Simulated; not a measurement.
# Timings for CH4Se2: PBE, CCSD(T) and more

CH4Se2 (SMILES C[Se][SeH]) has 7 atoms, and is taken here as neutral and with spin multiplicity 1. A run at the CCSD(T)/def2-TZVP level (151 basis functions) needed 52 s, on 2 threads of an Arm Neoverse V1. Every run below took under five minutes.

Neighbour distances: Se–Se 2.32 Å, C–Se 1.95 Å, Se–H 1.48 Å, C–H 1.10 Å. Single points, run with an electronic-structure code. Each run used 2 threads of an Arm Neoverse V1.

| Method | Basis | Energy (hartree) | Correlation energy (hartree) | HOMO–LUMO gap (eV) | Dipole (D) | Wall time | Notes |
| --- | --- | --- | --- | --- | --- | --- | --- |
| PBE0 | def2-TZVPD (187 functions) | −4843.03084 | – | 5.26 | 1.58 | 7.2 s | also forces |
| CCSD(T) | def2-TZVP (151 functions) | −4840.67681 | −0.76790 | – | – | 52 s | 19 frozen orbitals |

No ratio is drawn from the two times, since the runs differ in settings.

Neighbour distances at the start: Se–Se 2.35 Å, C–Se 1.97 Å, Se–H 1.49 Å, C–H 1.11 Å. Geometry optimisations, run with an electronic-structure code. Settings: def2-SVP (98 functions). Each run used 1 thread of an Arm Neoverse V1.

| Method | Energy (hartree) | Dipole (D) | Wall time |
| --- | --- | --- | --- |
| PBE-D4 | −4842.23901 | 1.48 | 26 s |
| r²SCAN-D4 | −4842.97654 | 1.63 | 67 s |

No cost ratio is given, because of possibly different numbers of steps.

The CCSD(T)/def2-TZVP run was launched with `dft run input.yaml --threads 2 --pin off --max-ram 4350MiB --events-out events.jsonl --progress --plain --runs-dir runs`.

Each time is the wall time of a single run on a host shared with other jobs, which makes it rough. The program was a development build of December 2026, and later builds may differ in speed. Unless noted, its times include a search for a lower state from other starts. The results hold for the settings shown, and need not be converged.
